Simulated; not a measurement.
# Timings for C2H5AlS: LDA, CCSD(T) and more

C2H5AlS (SMILES [CH3][Al]1[CH2][S]1) has 9 atoms, and is taken here as neutral and with spin multiplicity 1. A run at the CCSD(T)/def2-TZVPP level (216 basis functions) needed 56 s, on 2 threads of an Arm Neoverse V2. Every run below took under a minute.

Neighbour distances: Al–S 2.12 Å, C–S 1.91 Å, Al–C 1.91 to 1.93 Å, C–H 1.09 Å. Single points, run with an electronic-structure code. Each one ran with 2 threads of an Arm Neoverse V2.

| Method | Basis | Energy (hartree) | Correlation energy (hartree) | HOMO–LUMO gap (eV) | Dipole (D) | Wall time | Notes |
| --- | --- | --- | --- | --- | --- | --- | --- |
| LDA | def2-TZVPP (216 functions) | −716.72894 | – | 3.95 | – | 1.3 s |  |
| revPBE-D4 | def2-TZVPP (216 functions) | −719.77468 | – | 4.10 | – | 2.2 s |  |
| B97M-V | def2-TZVPP (216 functions) | −719.74856 | – | 4.48 | – | 9.0 s |  |
| r²SCAN-D4 | def2-TZVPP (216 functions) | −719.80252 | – | 4.59 | 3.30 | 4.8 s | also forces |
| HSE06-D4 | def2-TZVPP (216 functions) | −719.53905 | – | 5.17 | – | 3.2 s |  |
| LC-ωPBE | def2-TZVPP (216 functions) | −719.65095 | – | 10.57 | – | 2.8 s |  |
| PBE0-D4 | def2-TZVPP (216 functions) | −719.55762 | – | 5.93 | – | 3.1 s |  |
| PBE-QIDH | def2-TZVPP (216 functions) | −719.36523 | – | – | – | 5.0 s | 12 frozen orbitals |
| MP2 | cc-pVTZ (198 functions) | −718.75024 | −0.59411 | – | – | 5.5 s | 12 frozen orbitals; also forces |
| RPA@PBE | def2-TZVPP (216 functions) | −719.11738 | −1.01140 | – | – | 5.0 s | 12 frozen orbitals |
| CCSD(T) | def2-TZVPP (216 functions) | −718.81451 | −0.66446 | – | – | 56 s | 12 frozen orbitals |

With matching settings and hardware, PBE-QIDH/def2-TZVPP took about 3.9 times as long as LDA/def2-TZVPP, RPA@PBE/def2-TZVPP about 3.8 times and CCSD(T)/def2-TZVPP about 43 times. No ratio to LDA/def2-TZVPP is drawn for r²SCAN-D4/def2-TZVPP or MP2/cc-pVTZ, since the runs differ in settings.

The CCSD(T)/def2-TZVPP run was launched with `dft run in.yaml --threads 2 --pin off --events-out ev --progress --plain --max-ram 4352MiB`.

Times are wall-clock times, each measured once on a shared host, where other jobs can slow it. The program was a development build of December 2026, and later builds may differ in speed. Unless noted, its times include a search for a lower state from other starts. Results belong to these settings; their convergence is not shown here.
